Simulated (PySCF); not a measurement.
C3H6, SMILES `C1CC1`.

PySCF calculation, B3LYP/def2-SVPD, gas phase; geometry: GFN2-xTB.

The calculation's input:

```python
import numpy as np
from pyscf import gto, scf, dft
from pyscf.scf import atom_ks, atom_hf
from scipy.linalg import block_diag

def solve(mol, dm0=None, hcore=None):
    mf = (dft.UKS if mol.spin else dft.RKS)(mol, xc='b3lyp')
    mf.grids.level = 3
    mf = mf.density_fit(auxbasis='def2-universal-jkfit')
    mf.conv_tol, mf.max_cycle = 1e-8, 80
    if hcore is not None:
        mf.get_hcore = lambda *args: hcore
    mf.kernel(dm0)
    if not mf.converged:
        mf = mf.newton().run(mf.mo_coeff, mf.mo_occ, max_cycle=30)
    assert mf.converged, 'SCF not converged'
    return mf

mol = gto.M(atom='''
C     -0.64450    -0.57546     0.00002
C     -0.17606     0.84587    -0.00006
C      0.82062    -0.27046     0.00007
H     -1.08586    -0.96905    -0.90305
H     -1.08590    -0.96916     0.90284
H     -0.29628     1.42499    -0.90289
H     -0.29691     1.42475     0.90301
H      1.38238    -0.45537     0.90293
H      1.38223    -0.45583    -0.90297
''', basis='def2-svpd', charge=0, spin=0, verbose=4)
mf = solve(mol)
mf.analyze()
# spherically averaged free atoms, for the promolecule
atm = atom_ks.get_atm_nrks(mol, xc='b3lyp')
pro = block_diag(*[(atm[a[0]][2] * atm[a[0]][3]) @ atm[a[0]][2].T for a in mol._atom])
np.savez('result.npz', e=mf.e_tot, c=mf.mo_coeff, occ=mf.mo_occ, eps=mf.mo_energy, pro=pro, dip=mf.dip_moment(verbose=0), s2=mf.spin_square()[0])
```

Command:

```sh
OMP_NUM_THREADS=1 python input.py
```

8.6 s on 1 thread of Intel(R) Xeon(R) Processor @ 2.30GHz, with other jobs on the host, peak memory 0.43 GiB

[The picture that belongs here is missing.]

Localised orbital locator (LOL) in the plane of C1, C2 and C3, with bond paths and bond critical points (dots).

### Sort the bonds in the plane by the sign of ∇²ρ at their critical points.

Concentrated (∇²ρ < 0): C1–C2, C2–C3 and C1–C3 (−0.43 a.u.). At none is it depleted.
